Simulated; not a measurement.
# InGaGeH3Cl at 2 levels of theory: results, times and hardware

InGaGeH3Cl has 7 atoms, and is taken here as neutral and with spin multiplicity 1. A run at the r²SCAN-D4/def2-SVP level (123 basis functions) took 2.4 s, on 2 threads of an Intel Xeon Platinum 8488C (Sapphire Rapids).

Neighbour distances: In–Cl 2.67 Å, Ga–Ge 2.48 Å, Ga–Cl 2.30 Å, Ge–H 1.62 Å. No bond of normal length joins InGaGeH2Cl and H, which come within 2.24 Å. Single points, computed with an electronic-structure code. Each run used 2 threads of an Intel Xeon Platinum 8488C (Sapphire Rapids).

| Method | Basis | Energy (hartree) | HOMO–LUMO gap (eV) | Wall time | Notes |
| --- | --- | --- | --- | --- | --- |
| r²SCAN-D4 | def2-SVP (123 functions) | −4653.40575 | 2.81 | 2.4 s | no search from other starts; core potential |
| HF | STO-3G (75 functions) | −10091.72225 | – | 4.2 s |  |

No cost ratio is given, since the runs differ in settings.

The r²SCAN-D4/def2-SVP run was launched with `dft run input.yaml --threads 2 --pin off --max-ram 4350MiB --events-out events.jsonl --progress --plain --runs-dir runs`.

Each time is the wall time of a single run on a host shared with other jobs, which makes it rough. The times of the program are those of a development build of December 2026. Unless noted, its times include a search for a lower state from other starts. Results belong to these settings; their convergence is not shown here.
